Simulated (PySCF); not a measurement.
# How long does PBE0 take for C7H14?

C7H14 (SMILES CCC(C)=C(C)C) has 21 atoms, and is taken here as neutral and with spin multiplicity 1. An NMR calculation at the PBE0/pcSseg-1 level (189 basis functions) took 41 s in PySCF, on 1 thread of an Intel Xeon Platinum 8488C (Sapphire Rapids). Every run below took under a minute.

Neighbour distances: C–C 1.33 to 1.53 Å, C–H 1.08 to 1.09 Å. NMR calculations, run with PySCF 2.14.0 (with in-house routines). Settings: density fitting. Hardware for each run: 1 thread of an Intel Xeon Platinum 8488C (Sapphire Rapids).

| Method | Basis | Mean C shielding (ppm) | Mean H shielding (ppm) | HOMO–LUMO gap (eV) | Wall time | Notes |
| --- | --- | --- | --- | --- | --- | --- |
| LC-ωPBE | STO-3G (49 functions) | 189.8 | 31.76 | 13.80 | 10 s |  |
| PBE0 | pcSseg-1 (189 functions) | 131.6 | 30.09 | 7.13 | 41 s | also field gradients and fields on a grid |

No ratio is drawn from the two times, since the runs differ in settings.

Times are wall-clock times, each measured once on a shared host, where other jobs can slow it. The results hold for the settings shown, and need not be converged.
